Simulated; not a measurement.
# Timings for CH2FSn: HF and r²SCAN

CH2FSn (SMILES F[CH]=[SnH+]) has 5 atoms, and is taken here with a charge of +1 and with spin multiplicity 1. A run at the r²SCAN-D4/def2-SVP level (64 basis functions) took 0.99 s, on 2 threads of an Intel Xeon Platinum 8259CL (Cascade Lake). Every run below took under ten seconds.

Neighbour distances: Sn–C 2.37 Å, C–F 1.30 Å, Sn–H 2.12 Å, C–H 1.14 Å. Single points, computed with an electronic-structure code. Hardware for each run: 2 threads of an Intel Xeon Platinum 8259CL (Cascade Lake).

| Method | Basis | Energy (hartree) | HOMO–LUMO gap (eV) | Wall time | Notes |
| --- | --- | --- | --- | --- | --- |
| r²SCAN-D4 | def2-SVP (64 functions) | −352.87893 | 0.76 | 0.99 s | no search from other starts; core potential |
| HF | STO-3G (39 functions) | −6099.46235 | – | 0.69 s |  |

No ratio is drawn from the two times, since the runs differ in settings.

The r²SCAN-D4/def2-SVP run was launched with `dft run input.yaml --threads 2 --pin off --max-ram 4350MiB --events-out events.jsonl --progress --plain --runs-dir runs`.

Each time is the wall time of a single run on a host shared with other jobs, which makes it rough. The times of the program are those of a development build of December 2026. Unless noted, its times include a search for a lower state from other starts. Results belong to these settings; their convergence is not shown here.
